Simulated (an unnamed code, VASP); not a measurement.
# How long does HSE06 take for SrClF?

The system is a slab of composition SrClF. A run at the HSE06 level (3 atoms, 6×6×1 k mesh) needed 2.9 min in the unnamed code, on 4 threads of an AMD EPYC 7R43 (Zen 3).

Cell: 3 atoms, edges of 3.893, 3.893 and 30.458 Å, angles of 90°, 90° and 120°. Single points with forces, stress and bands on a path, run with the unnamed code. Settings: no spin polarisation. Each run used 4 threads of an AMD EPYC 7R43 (Zen 3).

| Method | Basis | k mesh | Gap (eV) | Largest force (eV/Å) | Wall time |
| --- | --- | --- | --- | --- | --- |
| PBE | PAW, 420 eV | 12×12×1 | 4.59 | 0.108 | 7.7 s |
| r²SCAN | PAW, 500 eV | 12×12×1 | 5.15 | 0.000 | 13 s |
| HSE06 | PAW, 420 eV | 6×6×1 | 5.82 | 0.052 | 2.9 min |
| PBE0 | PAW, 420 eV | 6×6×1 | 6.55 | 0.057 | 1.9 min |

No ratio to PBE is drawn for r²SCAN, HSE06 or PBE0, since the runs differ in settings.

The cell is the same as above. Single points with forces and stress, run with VASP 6.6.1. Settings: no spin polarisation. Hardware for each run: 1 MPI rank on an AMD EPYC (Zen 5).

| Method | Basis | k mesh | Gap (eV) | Largest force (eV/Å) |
| --- | --- | --- | --- | --- |
| PBE | PAW (Cl, F, Sr_sv), 520 eV | 12×12×1 | 4.60 | 0.136 |
| r²SCAN | PAW (Cl, F, Sr_sv), 580 eV | 12×12×1 | 5.17 | 0.026 |
| PBE0 | PAW (Cl, F, Sr_sv), 520 eV | 6×6×1 | 6.57 | 0.029 |

The starting cell is the same as above. Relaxation of the atoms and part of the cell, run with the unnamed code. Further output: fields on a grid. Settings: plane waves to 420 eV with PAW; a 6×6×1 k mesh; no spin polarisation. HSE06 took 8.5 min on 4 threads of an AMD EPYC 7R43 (Zen 3). Result: gap 5.86 eV.

Another structure of this composition, at the start: 3 atoms, edges of 4.096, 4.096 and 29.997 Å, angles of 90°, 90° and 120°. Relaxations of the atoms and part of the cell, computed with the unnamed code. Settings: a 6×6×1 k mesh; no spin polarisation. Each run used 4 threads of an Arm Neoverse V1.

| Method | Basis | Gap (eV) | Wall time | Notes |
| --- | --- | --- | --- | --- |
| LDA | PAW, 420 eV | 4.83 | 11 s |  |
| r²SCAN | PAW, 500 eV | 5.56 | 31 s | also fields on a grid |

No ratio is drawn from the two times, since the runs differ in settings.

The HSE06 (single point) run was launched with `dft run input.yaml --threads 4 --pin off --max-ram 5529MiB --backend cpu --events-out ev --progress --plain --runs-dir out`.

Each time is the wall time of a single run on a shared host, where other jobs can slow it. The unnamed code was a development build of December 2026, and later builds may differ in speed. Gaps lie between the cell's highest filled and lowest empty level on the k mesh. Results belong to these settings; their convergence is not shown here.
